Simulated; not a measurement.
# Timings for C4H6ClN3: HF and r²SCAN

C4H6ClN3 (SMILES CCn1nncc1Cl) has 14 atoms, and is taken here as neutral and with spin multiplicity 1. A run at the r²SCAN-D4/def2-SVP level (146 basis functions) needed 6.6 s, on 2 threads of an Arm Neoverse N1.

Neighbour distances include: C–Cl 1.70 Å, N–N 1.28 to 1.33 Å, C–N 1.34 to 1.44 Å, C–C 1.38 to 1.53 Å. Single points, run with an electronic-structure code. Each one ran with 2 threads of an Arm Neoverse N1.

| Method | Basis | Energy (hartree) | Wall time | Notes |
| --- | --- | --- | --- | --- |
| r²SCAN-D4 | def2-SVP (146 functions) | −779.86247 | 6.6 s | no search from other starts |
| HF | STO-3G (50 functions) | −768.87156 | 0.73 s |  |

No ratio is drawn from the two times, since the runs differ in settings.

The r²SCAN-D4/def2-SVP run was launched with `dft run input.yaml --threads 2 --pin off --max-ram 5220MiB --events-out events.jsonl --progress --plain --runs-dir runs`.

Each time is the wall time of a single run on a shared host, where other jobs can slow it. The program was a development build of December 2026, and later builds may differ in speed. Unless noted, its times include a search for a lower state from other starts. The results hold for the settings shown, and need not be converged.
